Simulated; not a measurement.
# The cost of calculations on Pt35

The system is a supercell of composition Pt35. A run at the r²SCAN level (35 atoms, 2×2×2 k mesh) needed 6.6 s, on one NVIDIA H100 GPU and 2 threads of an AMD EPYC 7R13 (Zen 3).

Cell: 35 atoms, edges of 8.421, 8.421 and 11.228 Å, angles of 60°, 16.08 Å³ per atom. Single points with forces, computed with an electronic-structure code. Settings: a 2×2×2 k mesh; no spin polarisation. Each run used one NVIDIA H100 GPU and 2 threads of an AMD EPYC 7R13 (Zen 3).
- LDA (plane waves to 420 eV with PAW (an earlier set)): 4.2 s; no gap, largest force 0.091 eV/Å
- PBEsol (plane waves to 420 eV with PAW (an earlier set)): 3.9 s; no gap, largest force 0.066 eV/Å
- r²SCAN (plane waves to 500 eV with PAW (an earlier set)): 6.6 s; no gap, largest force 0.043 eV/Å

No ratio to LDA is drawn for r²SCAN, since the runs differ in settings.

Each time is the wall time of a single run on a shared host, where other jobs can slow it. Other jobs may have used the GPU too. The program was a development build of December 2026, and later builds may differ in speed. The 2×2×2 mesh is coarse, and a denser one would cost more. The results hold for the settings shown, and need not be converged.
